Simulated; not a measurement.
# V5S4: results and run times by method

The system is a crystal of composition V5S4. A run at the r²SCAN level (9 atoms, 8×8×8 k mesh) took 7.9 min, on 2 threads of an Arm Neoverse N1. Every run below took under ten minutes.

Cell: 9 atoms, space group I4/m, edges of 3.224, 6.557 and 6.557 Å, angles of 86.5°, 75.8° and 75.8°, 14.47 Å³ per atom. Single points with forces, populations and fields on a grid, run with an electronic-structure code. Settings: plane waves to 500 eV with PAW; an 8×8×8 k mesh; spin-polarised. Hardware for each run: 2 threads of an Arm Neoverse N1.

| Method | Gap (eV) | Pressure (GPa) | Largest force (eV/Å) | Net moment (μB) | Wall time | Notes |
| --- | --- | --- | --- | --- | --- | --- |
| PBE | none | – | 0.996 | 0.07 | 2.4 min | started from an earlier run; also DOS |
| r²SCAN | none | −5.3 | 1.105 | 1.22 | 7.9 min | also stress and Bader charges |

No cost ratio is given, since the runs differ in settings. The forces show that the atoms are well away from equilibrium.

The r²SCAN run was launched with `dft run input.yaml --threads 2 --pin off --max-ram 4096MiB --backend cpu --events-out ev --progress --plain --runs-dir out`.

Times are wall-clock times, each measured once on a shared host, where other jobs can slow it. The times of the program are those of a development build of December 2026. With spin, its times can include a search for a lower state. The results hold for the settings shown, and need not be converged.
